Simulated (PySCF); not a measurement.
# The cost of calculations on C6H9NS

C6H9NS (SMILES CCCc1nccs1) has 17 atoms, and is taken here as neutral and with spin multiplicity 1. An NMR calculation at the PBE0/pcSseg-1 level (188 basis functions) needed 62 s in PySCF, on 1 thread of an Intel Xeon at 2.5 GHz. Every run below took under five minutes.

Neighbour distances: C–S 1.72 to 1.75 Å, C–N 1.30 to 1.36 Å, C–C 1.37 to 1.53 Å, C–H 1.09 to 1.10 Å. TDDFT calculation with polarisability, run with PySCF 2.14.0 (with in-house routines). Settings: def2-SVPD (239 functions); density fitting; continuum solvent, acetonitrile. ωB97X-D (6 singlets) took 1.7 min on 1 thread of an Intel Xeon at 2.5 GHz. Result: lowest singlet excitation 5.52 eV, HOMO–LUMO gap 9.77 eV.

The geometry is the same as above. NMR calculation, run with PySCF 2.14.0 (with in-house routines). Settings: pcSseg-1 (188 functions); density fitting; continuum solvent, chloroform. PBE0 took 62 s on 1 thread of an Intel Xeon at 2.5 GHz. Result: mean C shielding 94.5 ppm, mean H shielding 28.22 ppm, HOMO–LUMO gap 6.30 eV.

Times are wall-clock times, each measured once on a host shared with other jobs, which makes it rough. The results hold for the settings shown, and need not be converged.
